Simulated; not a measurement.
# What r²SCAN and CCSD(T) cost for C4H7B2N

C4H7B2N (SMILES Bc1ccn(B)c1) has 14 atoms, and is taken here as neutral and with spin multiplicity 1. A run at the CCSD(T)/def2-SVP level (133 basis functions) finished in 25 s, on 2 threads of an Intel Xeon Platinum 8259CL (Cascade Lake).

Neighbour distances include: C–N 1.39 to 1.41 Å, C–C 1.36 to 1.46 Å, B–N 1.43 Å, B–C 1.53 Å. Single points, run with an electronic-structure code. Each one ran with 2 threads of an Intel Xeon Platinum 8259CL (Cascade Lake).

| Method | Basis | Energy (hartree) | Correlation energy (hartree) | Wall time | Notes |
| --- | --- | --- | --- | --- | --- |
| MP2 | def2-TZVPP (315 functions) | −260.48999 | −1.02981 | 18 s | 7 frozen orbitals |
| CCSD(T) | def2-SVP (133 functions) | −260.11496 | −0.93764 | 25 s | 7 frozen orbitals |

No cost ratio is given, since the runs differ in settings.

Another geometry was used too. Neighbour distances include: C–N 1.37 to 1.39 Å, C–C 1.35 to 1.44 Å, B–N 1.41 Å, B–C 1.53 Å. Single point, run with an electronic-structure code. Settings: def2-SVP (133 functions); no search from other starts. r²SCAN-D4 took 2.4 s on 2 threads of an Intel Xeon Platinum 8259CL (Cascade Lake). Result: energy −260.72506 hartree, HOMO–LUMO gap 3.37 eV.

The CCSD(T)/def2-SVP run was launched with `dft run input.yaml --threads 2 --pin off --max-ram 5220MiB --events-out events.jsonl --progress --plain --runs-dir runs`.

Times are wall-clock times, each measured once on a host shared with other jobs, which makes it rough. The program was a development build of December 2026, and later builds may differ in speed. Unless noted, its times include a search for a lower state from other starts. Results belong to these settings; their convergence is not shown here.
